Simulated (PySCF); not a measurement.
# The cost of calculations on CH8BP

CH8BP (SMILES C[BH2-][PH3+]) has 11 atoms, and is taken here as neutral and with spin multiplicity 1. An NMR calculation at the B3LYP/pcSseg-2 level (227 basis functions) finished in 18 s in PySCF, on 1 thread of an Arm Neoverse V1. Every run below took under a minute.

Neighbour distances include: B–P 1.95 Å, B–C 1.61 Å, P–H 1.42 Å, C–H 1.10 Å. NMR calculations, run with PySCF 2.14.0 (with in-house routines). Settings: pcSseg-2 (227 functions); density fitting.
- B97-D: 25 s on 1 thread of an Arm Neoverse V1; mean C shielding 181.3 ppm, mean H shielding 29.36 ppm, HOMO–LUMO gap 6.15 eV
- PBE: 24 s on 1 thread of an Arm Neoverse V1; mean C shielding 182.9 ppm, mean H shielding 29.12 ppm, HOMO–LUMO gap 6.03 eV
- B3LYP: 18 s on 1 thread of an Arm Neoverse V1; mean C shielding 182.5 ppm, mean H shielding 29.42 ppm, HOMO–LUMO gap 7.63 eV
- PBE0: 13 s on 1 thread of an Arm Neoverse V2; mean C shielding 188.0 ppm, mean H shielding 29.28 ppm, HOMO–LUMO gap 8.09 eV

With matching settings and hardware, B3LYP took about 0.75 times as long as PBE. A ratio under one can come from fewer iterations or a quieter host. No ratio to PBE is drawn for PBE0, since the runs differ in hardware.

Times are wall-clock times, each measured once on a host shared with other jobs, which makes it rough. The results hold for the settings shown, and need not be converged.
